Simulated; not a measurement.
# Timings for BNH3ClF: PBE and r²SCAN

BNH3ClF has 7 atoms, and is taken here as neutral and with spin multiplicity 2. A geometry optimisation at the r²SCAN-D4/def2-SVP level (75 basis functions) finished in 25 s, on 2 threads of an Arm Neoverse N1.

Neighbour distances at the start include: B–Cl 1.99 Å, B–F 1.35 Å, B–N 1.52 Å, N–H 1.02 Å. Geometry optimisation, computed with an electronic-structure code. Settings: def2-SVP (75 functions); unrestricted. r²SCAN-D4 took 25 s on 2 threads of an Arm Neoverse N1. Result: energy −641.10855 hartree, dipole 4.10 D.

Neighbour distances at the start include: B–Cl 2.02 Å, B–F 1.36 Å, B–N 1.52 Å, N–H 1.02 to 1.03 Å. Geometry optimisation, run with an electronic-structure code. Settings: 6-31G* (70 functions); unrestricted. PBE-D4 took 8.7 s on 2 threads of an Arm Neoverse V2. Result: energy −641.09186 hartree, dipole 3.82 D.

The r²SCAN-D4/def2-SVP run was launched with `dft run input.yaml --threads 2 --pin off --max-ram 3072MiB --backend cpu --events-out ev --progress --plain --runs-dir out`.

Each time is the wall time of a single run on a host shared with other jobs, which makes it rough. The program was a development build of December 2026, and later builds may differ in speed. Unless noted, its times include a search for a lower state from other starts. Results belong to these settings; their convergence is not shown here.
